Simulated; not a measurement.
Timings for C3H3NO: LDA, CCSD(T) and more

C3H3NO (SMILES CN=C=C=O) has 8 atoms, and is taken here as neutral and with spin multiplicity 1. A run at the CCSD(T)/def2-TZVPP level (197 basis functions) needed 85 s, on 2 threads of an Arm Neoverse V1. Every run below took under five minutes.

Neighbour distances: C–O 1.16 Å, C–N 1.25 to 1.44 Å, C–C 1.34 Å, C–H 1.09 Å. Single points, computed with an electronic-structure code. Hardware for each run: 2 threads of an Arm Neoverse V1.

Method      Basis                       Energy (hartree)  Correlation energy (hartree)  HOMO–LUMO gap (eV)  Dipole (D)  Wall time  Notes
LDA         def2-TZVPP (197 functions)  −244.05466        –                             1.01                –           1.2 s
revPBE-D4   def2-TZVPP (197 functions)  −246.05537        –                             1.13                –           1.9 s
B97M-V      def2-TZVPP (197 functions)  −246.07109        –                             1.69                –           9.0 s
r²SCAN-D4   def2-TZVPP (197 functions)  −245.96365        –                             1.42                2.15        4.6 s      also forces
HSE06-D4    def2-TZVPP (197 functions)  −245.79954        –                             2.53                –           2.9 s
PBE0-D4     def2-TZVPP (197 functions)  −245.81174        –                             3.31                –           2.6 s
r²SCANh-D4  def2-TZVPP (197 functions)  −245.94438        –                             2.25                –           4.6 s
PBE-QIDH    def2-TZVPP (197 functions)  −245.75880        –                             –                   –           6.5 s      5 frozen orbitals
MP2         def2-QZVPP (375 functions)  −245.61309        −0.95855                      –                   –           22 s       5 frozen orbitals
RPA@PBE     def2-TZVPP (197 functions)  −245.98966        −1.40550                      –                   –           6.0 s      5 frozen orbitals
CCSD(T)     def2-TZVPP (197 functions)  −245.60180        −0.95788                      –                   –           85 s       5 frozen orbitals

On like hardware and at like settings, PBE-QIDH/def2-TZVPP took about 5.4 times as long as LDA/def2-TZVPP, RPA@PBE/def2-TZVPP about 5.0 times and CCSD(T)/def2-TZVPP about 70 times. No ratio to LDA/def2-TZVPP is drawn for r²SCAN-D4/def2-TZVPP or MP2/def2-QZVPP, since the runs differ in settings.

The CCSD(T)/def2-TZVPP run was launched with:
    dft run in.yaml --threads 2 --pin off --events-out ev --progress --plain --max-ram 4352MiB

Each time is the wall time of a single run on a shared host, where other jobs can slow it. The times of the program are those of a development build of December 2026. Unless noted, its times include a search for a lower state from other starts. Results belong to these settings; their convergence is not shown here.
